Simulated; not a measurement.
# Si2PH2 at 4 levels of theory: results, times and hardware

Si2PH2 (SMILES [Si]1=[SiH]P1) has 5 atoms, and is taken here as neutral and with spin multiplicity 2. A run at the CCSD(T)/def2-SVP level (64 basis functions) finished in 4.2 s, on 1 thread of an Arm Neoverse V1. Every run below took under a minute.

Neighbour distances: Si–P 2.19 to 2.40 Å, Si–Si 2.25 Å, P–H 1.44 Å, Si–H 1.49 Å. Single points, run with an electronic-structure code. Settings: unrestricted. Each run used 1 thread of an Arm Neoverse V1.
- PBE0 (def2-TZVPD, 147 functions; also forces): 14 s; energy −921.11000 hartree, dipole 1.22 D
- MP2 (def2-TZVPP, 154 functions; 15 frozen orbitals): 9.6 s; energy −920.04685 hartree, correlation energy −0.34705 hartree
- CCSD(T) (def2-SVP, 64 functions; 15 frozen orbitals): 4.2 s; energy −919.71624 hartree, correlation energy −0.33791 hartree

No ratio to PBE0/def2-TZVPD is drawn for MP2/def2-TZVPP or CCSD(T)/def2-SVP, since the runs differ in settings. ⟨S²⟩ of the unrestricted determinant reaches 0.94, against 0.75 for a pure spin state. The T1 diagnostic reaches 0.047, so coupled cluster is less dependable here than usual.

Another geometry was used too. Neighbour distances: Si–P 2.26 to 2.35 Å, Si–Si 2.25 Å, P–H 1.39 Å, Si–H 1.48 Å. Single point, run with an electronic-structure code. Settings: def2-SVP (64 functions); unrestricted; no search from other starts. r²SCAN-D4 took 3.9 s on 1 thread of an Arm Neoverse V1. Result: energy −921.08155 hartree.

The CCSD(T)/def2-SVP run was launched with `dft run input.yaml --threads 1 --pin off --max-ram 2610MiB --events-out events.jsonl --progress --plain --runs-dir runs`.

Each time is the wall time of a single run on a shared host, where other jobs can slow it. The times of the program are those of a development build of December 2026. Unless noted, its times include a search for a lower state from other starts. Results belong to these settings; their convergence is not shown here.
